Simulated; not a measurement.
Al9N9H26: results and run times by method

Al9N9H26 has 44 atoms, and is taken here with a charge of +1 and with spin multiplicity 2. A run at the PBE0-D4/def2-TZVP level (768 basis functions) needed 14 s, on one NVIDIA H100 GPU and 2 threads of an AMD EPYC 7R13 (Zen 3). Every run below took under a minute.

Neighbour distances: Al–Al 3.00 Å, Al–N 1.88 to 2.00 Å, Al–H 1.60 to 1.65 Å, N–H 1.03 to 1.04 Å. Single points, computed with an electronic-structure code. Settings: def2-TZVP (768 functions); unrestricted; no search from other starts; density fitting. Each run used one NVIDIA H100 GPU and 2 threads of an AMD EPYC 7R13 (Zen 3).

Method   Energy (hartree)  Wall time  Notes
BLYP-D4  −2691.06453       12 s       started from an earlier run
PBE-D4   −2689.30577       15 s       started from an earlier run
PBE0-D4  −2689.54653       14 s

No ratio to PBE-D4 is drawn for PBE0-D4, since the runs differ in settings.

The PBE0-D4 run was launched with:
    dft run in.yaml --threads 2 --pin off --events-out ev --progress --plain --max-ram 32768MiB --backend cuda --devices 0, --max-vram 18GiB

Times are wall-clock times, each measured once on a host shared with other jobs, which makes it rough. Other jobs may have used the GPU too. The times of the program are those of a development build of December 2026. The results hold for the settings shown, and need not be converged.
